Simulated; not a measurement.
How long does RPA@PBE take for C20H12F6O6S3?

C20H12F6O6S3 (SMILES FC(F)(F)c1sc(-c2sc(-c3sc(C(F)(F)F)c4c3OCCO4)c3c2OCCO3)c2c1OCCO2) has 47 atoms, and is taken here as neutral and with spin multiplicity 1. A run at the RPA@PBE/def2-SVP level (562 basis functions) finished in 23 s, on one NVIDIA H100 GPU and 2 threads of an AMD EPYC 7R13 (Zen 3), building on an earlier run. Every run below took under a minute.

Neighbour distances include: C–S 1.74 to 1.76 Å, C–F 1.36 Å, C–O 1.36 to 1.43 Å, C–C 1.39 to 1.52 Å. Single points, computed with an electronic-structure code. Settings: no search from other starts. Each run used one NVIDIA H100 GPU and 2 threads of an AMD EPYC 7R13 (Zen 3).

Method     Basis                       Energy (hartree)  Correlation energy (hartree)  HOMO–LUMO gap (eV)  Wall time  Notes
PBE-D4     def2-TZVP (1175 functions)  −3012.67347       –                             2.13                10 s       density fitting; started from an earlier run
r²SCAN-D4  def2-SVP (562 functions)    −3011.61081       –                             2.32                15 s       density fitting; started from an earlier run
HF         6-31G (351 functions)       −3001.71313       –                             8.26                10 s
B3LYP-D4   6-31G (351 functions)       −3013.69293       –                             3.28                14 s
HSE06-D4   def2-SVP (562 functions)    −3010.19256       –                             2.90                11 s       density fitting; started from an earlier run
PBE0-D4    def2-TZVP (1175 functions)  −3012.77501       –                             3.57                12 s       density fitting; started from an earlier run
PBE-QIDH   def2-SVP (562 functions)    −3009.17886       –                             –                   25 s       47 frozen orbitals; density fitting; started from an earlier run; also forces
MP2        def2-SVP (562 functions)    −3006.03580       −5.19868                      –                   19 s       47 frozen orbitals; started from an earlier run
RPA@PBE    def2-SVP (562 functions)    −3008.31518       −7.79979                      –                   23 s       47 frozen orbitals; started from an earlier run

No ratio to PBE-D4/def2-TZVP is drawn for the higher levels, because of different settings or a start from an earlier run.

The RPA@PBE/def2-SVP run was launched with:
    dft run in.yaml --threads 2 --pin off --events-out ev --progress --plain --max-ram 32768MiB --backend cuda --devices 0, --max-vram 18GiB

Times are wall-clock times, each measured once on a shared host, where other jobs can slow it. Other jobs may have used the GPU too. The program was a development build of December 2026, and later builds may differ in speed. The results hold for the settings shown, and need not be converged.
